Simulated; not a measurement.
# Timings for C3H10SeSi: r²SCAN, CCSD(T) and more

C3H10SeSi (SMILES CCC[SiH2][SeH]) has 15 atoms, and is taken here as neutral and with spin multiplicity 1. A run at the CCSD(T)/def2-SVP level (142 basis functions) took 26 s, on 4 threads of an Arm Neoverse V1. Every run below took under a minute.

Neighbour distances include: Si–Se 2.31 Å, Si–C 1.89 Å, C–C 1.53 to 1.54 Å, Se–H 1.48 Å. Single points, computed with an electronic-structure code. Each run used 4 threads of an Arm Neoverse V1.

| Method | Basis | Energy (hartree) | Correlation energy (hartree) | HOMO–LUMO gap (eV) | Dipole (D) | Wall time | Notes |
| --- | --- | --- | --- | --- | --- | --- | --- |
| PBE0 | def2-SVPD (205 functions) | −2810.40109 | – | 6.76 | 1.75 | 6.3 s | also forces |
| MP2 | def2-TZVPP (323 functions) | −2809.22644 | −0.93527 | – | – | 8.7 s | 17 frozen orbitals |
| CCSD(T) | def2-SVP (142 functions) | −2808.62902 | −0.86611 | – | – | 26 s | 17 frozen orbitals |

No ratio to PBE0/def2-SVPD is drawn for MP2/def2-TZVPP or CCSD(T)/def2-SVP, since the runs differ in settings.

Another geometry was used too. Neighbour distances include: Si–Se 2.30 Å, Si–C 1.90 Å, C–C 1.52 to 1.53 Å, Se–H 1.43 Å. Single point, computed with an electronic-structure code. Settings: def2-SVP (142 functions); no search from other starts. r²SCAN-D4 took 2.0 s on 4 threads of an Arm Neoverse V1. Result: energy −2810.83280 hartree.

The CCSD(T)/def2-SVP run was launched with `dft run input.yaml --threads 4 --pin off --max-ram 7830MiB --events-out events.jsonl --progress --plain --runs-dir runs`.

Times are wall-clock times, each measured once on a host shared with other jobs, which makes it rough. The times of the program are those of a development build of December 2026. Unless noted, its times include a search for a lower state from other starts. Results belong to these settings; their convergence is not shown here.
